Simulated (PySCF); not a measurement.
What M06-L and CAM-B3LYP cost for LaH5O

LaH5O has 7 atoms, and is taken here as neutral and with spin multiplicity 1. A run at the CAM-B3LYP level (72 basis functions) finished in 3.6 s in PySCF, on 2 threads of an Arm Neoverse V1, building on an earlier run.

Neighbour distances: La–O 2.58 Å, La–H 2.15 Å, O–H 0.98 Å. Single points with forces, run with PySCF 2.14.0. Settings: La lcecp-1-SVP with ECP46, H def2-SVP, O def2-SVP (72 functions); density fitting; started from an earlier run. Each one ran with 2 threads of an Arm Neoverse V1.

Method     Energy (hartree)  HOMO–LUMO gap (eV)  Dipole (D)  Wall time
M06-L      −109.67878        3.86                7.68        7.3 s
TPSS       −109.71600        3.38                7.70        8.5 s
HF         −108.81812        10.05               8.29        1.2 s
CAM-B3LYP  −109.62870        7.00                7.95        3.6 s

No ratio to M06-L is drawn for CAM-B3LYP, because of a start from an earlier run.

The CAM-B3LYP run was launched with:
    OMP_NUM_THREADS=2 python run.py

Each time is the wall time of a single run on a shared host, where other jobs can slow it. Results belong to these settings; their convergence is not shown here.
